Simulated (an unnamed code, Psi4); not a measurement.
# What CCSD cost for C2H4N

C2H4N has 7 atoms, and is taken here with a charge of +1 and with spin multiplicity 1. A run at the CCSD/aug-cc-pVDZ level (105 basis functions) took 21 s in Psi4, on 1 thread of an AMD EPYC 9R45 (Zen 5).

Neighbour distances: C–N 1.30 Å, C–C 1.38 Å, N–H 1.02 Å, C–H 1.07 to 1.10 Å. Single point, computed with Psi4 1.11. Settings: aug-cc-pVDZ (105 functions). CCSD (3 frozen orbitals) took 21 s on 1 thread of an AMD EPYC 9R45 (Zen 5). Result: energy −132.60454 hartree, correlation energy −0.44213 hartree.

Neighbour distances at the start: C–N 1.25 Å, C–C 1.28 Å, N–H 1.02 Å, C–H 1.06 to 1.09 Å. Geometry optimisation, computed with the unnamed code. Settings: def2-SVP (62 functions), PBE-D4. Result: energy −132.80022 hartree.

The CCSD/aug-cc-pVDZ run was launched with `python run.py`.

Times are wall-clock times, each measured once on a shared host, where other jobs can slow it. The unnamed code was a development build of December 2026. Results belong to these settings; their convergence is not shown here.
